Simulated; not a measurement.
# The cost of calculations on MoSi6

MoSi6 has 7 atoms, and is taken here with a charge of −1 and with spin multiplicity 2. A run at the RPA@PBE/def2-TZVPD level (298 basis functions) finished in 25 s, on 4 threads of an Arm Neoverse V1, building on an earlier run. Every run below took under five minutes.

Neighbour distances: Mo–Si 2.40 to 2.53 Å, Si–Si 2.33 to 2.61 Å. Single points, computed with an electronic-structure code. Settings: def2-TZVPD (298 functions); unrestricted; no search from other starts; core potential; started from an earlier run. Each run used 4 threads of an Arm Neoverse V1.

| Method | Energy (hartree) | Correlation energy (hartree) | Wall time | Notes |
| --- | --- | --- | --- | --- |
| PBE-D4 | −1804.45863 | – | 16 s | also forces |
| r²SCAN-D4 | −1805.13631 | – | 94 s |  |
| PBE0-D4 | −1804.52602 | – | 81 s |  |
| r²SCAN0-D4 | −1805.03350 | – | 2.6 min |  |
| PBE-QIDH | −1803.88415 | – | 69 s | 30 frozen orbitals |
| MP2 | −1802.17145 | −1.12248 | 32 s | 30 frozen orbitals |
| RPA@PBE | −1802.71472 | −1.81560 | 25 s | 30 frozen orbitals |

No ratio to PBE-D4 is drawn for the higher levels, since the runs differ in settings. ⟨S²⟩ of the unrestricted determinant reaches 3.12, against 0.75 for a pure spin state.

The RPA@PBE run was launched with `dft run in.yaml --threads 4 --pin off --events-out ev --progress --plain --max-ram 8704MiB`.

Times are wall-clock times, each measured once on a host shared with other jobs, which makes it rough. The times of the program are those of a development build of December 2026. The results hold for the settings shown, and need not be converged.
